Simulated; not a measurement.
# How long does r²SCAN take for SnP2O7?

The system is a periodic cell of composition SnP2O7. A run at the r²SCAN level (20 atoms, 5×4×3 k mesh) took 2.5 min, on 1 thread of an Arm Neoverse V1.

Cell: 20 atoms, space group P-1, edges of 5.128, 6.755 and 8.367 Å, angles of 69°, 88.5° and 88.6°, 13.52 Å³ per atom. Single points with forces and stress, computed with an electronic-structure code. Settings: no spin polarisation.
- PBE (plane waves to 420 eV with PAW; 4×4×2 mesh): 11 s on 4 threads of an Arm Neoverse V1; gap 4.40 eV, pressure 7.1 GPa, largest force 0.729 eV/Å
- r²SCAN (plane waves to 500 eV with PAW; 5×4×3 mesh; also populations and field gradients): 2.5 min on 1 thread of an Arm Neoverse V1; gap 5.12 eV, pressure 1.1 GPa, largest force 0.274 eV/Å

No cost ratio is given, since the runs differ in hardware and settings.

The r²SCAN run was launched with `dft run input.yaml --threads 1 --pin off --max-ram 2560MiB --backend cpu --events-out ev --progress --plain --runs-dir out`.

Times are wall-clock times, each measured once on a host shared with other jobs, which makes it rough. The program was a development build of December 2026, and later builds may differ in speed. Gaps are read on the k mesh, which can miss the band edges. Results belong to these settings; their convergence is not shown here.
